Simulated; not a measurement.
# MgGa4 at 2 levels of theory: results, times and hardware

The system is a crystal of composition MgGa4. A run at the r²SCAN level (5 atoms, 12×12×4 k mesh) needed 62 s, on 1 thread of an Intel Xeon 6975P-C (Granite Rapids). Every run below took under five minutes.

Cell: 5 atoms, space group P-3m1, edges of 3.123, 3.123 and 11.474 Å, angles of 90°, 90° and 120°, 19.39 Å³ per atom. Single points with forces, stress, bands on a path, DOS, Bader charges and populations, run with an electronic-structure code. Settings: a 12×12×4 k mesh; no spin polarisation. Each one ran with 1 thread of an Intel Xeon 6975P-C (Granite Rapids).
- PBE (plane waves to 420 eV with PAW; also fields on a grid): 40 s; no gap, pressure 0.0 GPa, largest force 0.001 eV/Å
- r²SCAN (plane waves to 500 eV with PAW): 62 s; no gap, pressure −2.5 GPa, largest force 0.061 eV/Å

No cost ratio is given, since the runs differ in settings.

The r²SCAN run was launched with `dft run input.yaml --threads 1 --pin off --max-ram 2560MiB --backend cpu --events-out ev --progress --plain --runs-dir out`.

Times are wall-clock times, each measured once on a host shared with other jobs, which makes it rough. The program was a development build of December 2026, and later builds may differ in speed. Results belong to these settings; their convergence is not shown here.
